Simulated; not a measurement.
# The cost of calculations on C12H14CrN2O4S2

C12H14CrN2O4S2 has 35 atoms, and is taken here with a charge of −1 and with spin multiplicity 2. A run at the MP2/def2-SVP level (389 basis functions) finished in 9.1 s, on one NVIDIA H100 GPU and 4 threads of an AMD EPYC 7R13 (Zen 3), building on an earlier run. Every run below took under a minute.

Neighbour distances include: Cr–O 1.95 to 1.96 Å, Cr–N 1.95 Å, C–S 1.62 Å, C–O 1.28 Å. Single points, run with an electronic-structure code. Settings: unrestricted; no search from other starts. Each run used one NVIDIA H100 GPU and 4 threads of an AMD EPYC 7R13 (Zen 3).

| Method | Basis | Energy (hartree) | Correlation energy (hartree) | Wall time | Notes |
| --- | --- | --- | --- | --- | --- |
| PBE-D4 | def2-TZVP (761 functions) | −2716.07900 | – | 7.5 s | density fitting; started from an earlier run |
| r²SCAN-D4 | def2-TZVP (761 functions) | −2717.10225 | – | 11 s | density fitting; started from an earlier run |
| HF | STO-3G (140 functions) | −2678.79246 | – | 3.0 s |  |
| HSE06-D4 | def2-TZVP (761 functions) | −2716.07297 | – | 14 s | density fitting; started from an earlier run |
| PBE0-D4 | def2-TZVP (761 functions) | −2716.14206 | – | 12 s | density fitting; started from an earlier run |
| r²SCANh-D4 | def2-TZVP (761 functions) | −2717.01935 | – | 15 s | density fitting; started from an earlier run |
| MP2 | def2-SVP (389 functions) | −2711.61762 | −3.17224 | 9.1 s | 33 frozen orbitals; started from an earlier run |

No ratio to PBE-D4/def2-TZVP is drawn for the higher levels, because of different settings or a start from an earlier run. ⟨S²⟩ of the unrestricted determinant reaches 1.79, against 0.75 for a pure spin state.

The MP2/def2-SVP run was launched with `dft run in.yaml --threads 4 --pin off --events-out ev --progress --plain --max-ram 46080MiB --backend cuda --devices 0, --max-vram 37GiB`.

Each time is the wall time of a single run on a shared host, where other jobs can slow it. Other jobs may have used the GPU too. The times of the program are those of a development build of December 2026. Results belong to these settings; their convergence is not shown here.
